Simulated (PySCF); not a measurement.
How long does G₀W₀@PBE0 take for CH3BBr2O?

The system is CH3BBr2O in a periodic box. A run at the G₀W₀@PBE0 level (8 atoms, 1×1×1 k mesh) finished in 84 s in PySCF, on 2 threads of an Arm Neoverse V1, building on an earlier run.

Cell: 8 atoms, edges of 14.000, 13.000 and 12.000 Å, angles of 90°. Single points, run with PySCF 2.14.0. Settings: Gaussian basis 6-31g* (all-electron); a 1×1×1 k mesh; no spin polarisation; integrals read from an earlier run. Each run used 2 threads of an Arm Neoverse V1.

Method     Gap (eV)  Correlation energy (eV/atom)  Wall time  Notes
RPA@PBE    –         −4.354                        84 s       21 frozen bands; time includes a second solve with a finite-size correction
G₀W₀@PBE0  11.50     –                             84 s       21 frozen bands

No cost ratio is given, because of a start from an earlier run. The 11.50 eV of G₀W₀@PBE0 is a quasiparticle gap; its starting point has 7.65 eV.

The G₀W₀@PBE0 run was launched with:
    OMP_NUM_THREADS=2 python -u run.py > log

Each time is the wall time of a single run on a host shared with other jobs, which makes it rough. Gaps lie between the cell's highest filled and lowest empty level on the k mesh. The results hold for the settings shown, and need not be converged.
